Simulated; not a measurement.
# What r²SCAN and CCSD(T) cost for C5H4N2OS

C5H4N2OS (SMILES Cc1c(C#N)nsc1O) has 13 atoms, and is taken here as neutral and with spin multiplicity 1. A run at the CCSD(T)/def2-SVP level (150 basis functions) finished in 40 s, on 4 threads of an Arm Neoverse V2.

Neighbour distances include: N–S 1.67 Å, C–S 1.75 Å, C–O 1.34 Å, C–N 1.16 to 1.32 Å. Single points, run with an electronic-structure code. Each one ran with 4 threads of an Arm Neoverse V2.
- MP2 (def2-TZVPP, 346 functions; 13 frozen orbitals): 11 s; energy −774.65891 hartree, correlation energy −1.58565 hartree
- CCSD(T) (def2-SVP, 150 functions; 13 frozen orbitals): 40 s; energy −773.86828 hartree, correlation energy −1.37573 hartree

No cost ratio is given, since the runs differ in settings.

Another geometry was used too. Neighbour distances include: N–S 1.62 Å, C–S 1.74 Å, C–O 1.34 Å, C–N 1.15 to 1.32 Å. Single point, computed with an electronic-structure code. Settings: def2-SVP (150 functions); no search from other starts. r²SCAN-D4 took 2.0 s on 4 threads of an Arm Neoverse V2. Result: energy −775.18171 hartree.

The CCSD(T)/def2-SVP run was launched with `dft run input.yaml --threads 4 --pin off --max-ram 7830MiB --events-out events.jsonl --progress --plain --runs-dir runs`.

Times are wall-clock times, each measured once on a host shared with other jobs, which makes it rough. The times of the program are those of a development build of December 2026. Unless noted, its times include a search for a lower state from other starts. The results hold for the settings shown, and need not be converged.
